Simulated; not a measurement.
# What PBE and CCSD(T) cost for TiH2O3

TiH2O3 has 6 atoms, and is taken here as neutral and with spin multiplicity 1. A run at the CCSD(T)/def2-TZVPP level (185 basis functions) needed 52 s, on 4 threads of an Arm Neoverse V2, building on an earlier run.

Neighbour distances: Ti–O 1.77 to 1.78 Å, O–O 1.44 Å, Ti–H 1.71 Å, O–H 0.96 Å. Single points, computed with an electronic-structure code. Settings: no search from other starts; started from an earlier run. Each one ran with 4 threads of an Arm Neoverse V2.

| Method | Basis | Energy (hartree) | Correlation energy (hartree) | HOMO–LUMO gap (eV) | Wall time | Notes |
| --- | --- | --- | --- | --- | --- | --- |
| LDA | def2-TZVP (150 functions) | −1072.83413 | – | 2.60 | 0.55 s |  |
| PBE-D4 | def2-TZVP (150 functions) | −1076.02503 | – | 2.70 | 0.95 s |  |
| r²SCAN-D4 | def2-TZVP (150 functions) | −1076.32520 | – | 3.13 | 2.0 s |  |
| HF | def2-TZVP (150 functions) | −1074.22121 | – | 12.98 | 0.60 s |  |
| BHLYP-D4 | def2-TZVP (150 functions) | −1076.27749 | – | 7.80 | 1.5 s |  |
| r²SCANh-D4 | def2-TZVP (150 functions) | −1076.28734 | – | 4.11 | 2.3 s |  |
| ωB97M-V | def2-TZVP (150 functions) | −1076.31696 | – | 9.83 | 4.4 s |  |
| B2PLYP | def2-TZVP (150 functions) | −1076.13157 | – | – | 2.0 s | 8 frozen orbitals |
| MP2 | def2-TZVP (150 functions) | −1075.33562 | −1.11440 | – | 1.1 s | 8 frozen orbitals |
| RPA@PBE | def2-TZVP (150 functions) | −1075.79694 | −1.68330 | – | 2.0 s | 8 frozen orbitals |
| CCSD(T) | def2-TZVPP (185 functions) | −1075.44372 | −1.21646 | – | 52 s | 8 frozen orbitals |

No ratio to PBE-D4/def2-TZVP is drawn for the higher levels, because of different settings or a start from an earlier run.

The CCSD(T)/def2-TZVPP run was launched with `dft run in.yaml --threads 4 --pin off --events-out ev --progress --plain --max-ram 3916MiB`.

Each time is the wall time of a single run on a host shared with other jobs, which makes it rough. The times of the program are those of a development build of December 2026. The results hold for the settings shown, and need not be converged.
